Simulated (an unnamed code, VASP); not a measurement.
# How long does r²SCAN take for CaAuBi?

The system is a crystal of composition CaAuBi. A run at the r²SCAN level (6 atoms, 8×8×5 k mesh) took 7.4 min in VASP, with 1 MPI rank on an Intel Xeon 6975P-C (Granite Rapids).

Cell: 6 atoms, space group P6_3mc, edges of 4.763, 4.763 and 7.797 Å, angles of 90°, 90° and 120°, 25.53 Å³ per atom. Single point with forces, stress, bands on a path, DOS, Bader charges, populations, fields on a grid and field gradients, computed with the unnamed code. Settings: plane waves to 420 eV with PAW; an 8×8×5 k mesh; no spin polarisation; PBEsol. Result: no gap, pressure −0.1 GPa, largest force 0.046 eV/Å.

The cell is the same as above. Single point with forces, stress and field gradients, computed with VASP 6.6.1. Settings: plane waves to 440 eV with PAW (Au, Bi_d, Ca_sv); an 8×8×5 k mesh; no spin polarisation. r²SCAN took 7.4 min with 1 MPI rank on an Intel Xeon 6975P-C (Granite Rapids). Result: no gap, pressure 1.8 GPa, largest force 0.033 eV/Å.

The time of r²SCAN includes a first step with PBE, which took 93 s.

Each step of the r²SCAN run was launched with `mpirun -np 1 vasp_std > vasp.out`.

Times are wall-clock times, each measured once on a host shared with other jobs, which makes it rough. The results hold for the settings shown, and need not be converged.
